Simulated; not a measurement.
How long does PBE0 take for C15H11N3S2?

C15H11N3S2 (SMILES Sc1ccc(-c2ccc(-c3ccc(S)nc3)nc2)nc1) has 31 atoms, and is taken here as neutral and with spin multiplicity 3, which need not be its ground state. A run at the PBE0-D4/def2-TZVP level (698 basis functions) took 21 s, on one NVIDIA H100 GPU and 2 threads of an AMD EPYC 7R13 (Zen 3). Every run below took under a minute.

Neighbour distances include: C–S 1.77 Å, C–N 1.33 to 1.35 Å, C–C 1.39 to 1.48 Å, S–H 1.36 Å. Single points, computed with an electronic-structure code. Settings: def2-TZVP (698 functions); unrestricted; no search from other starts; density fitting. Hardware for each run: one NVIDIA H100 GPU and 2 threads of an AMD EPYC 7R13 (Zen 3).

Method   Energy (hartree)  Wall time  Notes
PBE-D4   −1537.85938       16 s       started from an earlier run
PBE0-D4  −1537.93814       21 s

No ratio is drawn from the two times, since the runs differ in settings.

The PBE0-D4 run was launched with:
    dft run in.yaml --threads 2 --pin off --events-out ev --progress --plain --max-ram 32768MiB --backend cuda --devices 0, --max-vram 18GiB

Each time is the wall time of a single run on a shared host, where other jobs can slow it. Other jobs may have used the GPU too. The times of the program are those of a development build of December 2026. The results hold for the settings shown, and need not be converged.
